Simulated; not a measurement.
# The cost of calculations on ScHg3

The system is a crystal of composition ScHg3. A relaxation of cell and atoms at the r²SCAN level (8 atoms, 6×6×8 k mesh) took 2.9 min, on 1 thread of a virtual AMD Turin (Zen 5). Every run below took under five minutes.

Starting cell: 8 atoms, space group P6_3/mmc, edges of 6.369, 6.369 and 4.762 Å, angles of 90°, 90° and 120°, 20.91 Å³ per atom. Relaxations of cell and atoms, run with an electronic-structure code. Settings: no spin polarisation.
- PBE (plane waves to 420 eV with PAW; 3×3×4 mesh): 20 s on 1 thread of an Intel Xeon 6975P-C (Granite Rapids); relaxed volume 22.05 Å³/atom, no gap
- r²SCAN (plane waves to 500 eV with PAW; 6×6×8 mesh): 2.9 min on 1 thread of a virtual AMD Turin (Zen 5); relaxed volume 21.46 Å³/atom, no gap

No ratio is drawn from the two times, since the runs differ in hardware and settings.

The r²SCAN run was launched with `dft run input.yaml --threads 1 --pin off --max-ram 3072MiB --backend cpu --events-out ev --progress --plain --runs-dir out`.

Each time is the wall time of a single run on a host shared with other jobs, which makes it rough. The times of the program are those of a development build of December 2026. The results hold for the settings shown, and need not be converged.
